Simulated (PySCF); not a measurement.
# What PW91 and PBE0 cost for C5H4F4O

C5H4F4O (SMILES FC1C=C(OC(F)(F)F)C1) has 14 atoms, and is taken here as neutral and with spin multiplicity 1. A TDDFT calculation at the PBE0/def2-SVPD level (247 basis functions) took 65 s in PySCF, on 1 thread of an Intel Xeon Platinum 8259CL (Cascade Lake). Every run below took under five minutes.

Neighbour distances: C–F 1.32 to 1.37 Å, C–O 1.33 to 1.38 Å, C–C 1.33 to 1.55 Å, C–H 1.07 to 1.09 Å. TDDFT calculations with polarisability, computed with PySCF 2.14.0 (with in-house routines). Settings: density fitting. Hardware for each run: 1 thread of an Intel Xeon Platinum 8259CL (Cascade Lake).

| Method | Basis | Lowest singlet excitation (eV) | HOMO–LUMO gap (eV) | Wall time | Notes |
| --- | --- | --- | --- | --- | --- |
| PW91 | 6-31G* (148 functions) | 6.61 | 5.49 | 44 s | 1 singlet and 5 triplets |
| PBE0 | def2-SVPD (247 functions) | 7.03 | 7.64 | 65 s | 6 singlets and 2 triplets |

No ratio is drawn from the two times, since the runs differ in settings.

Times are wall-clock times, each measured once on a shared host, where other jobs can slow it. The results hold for the settings shown, and need not be converged.
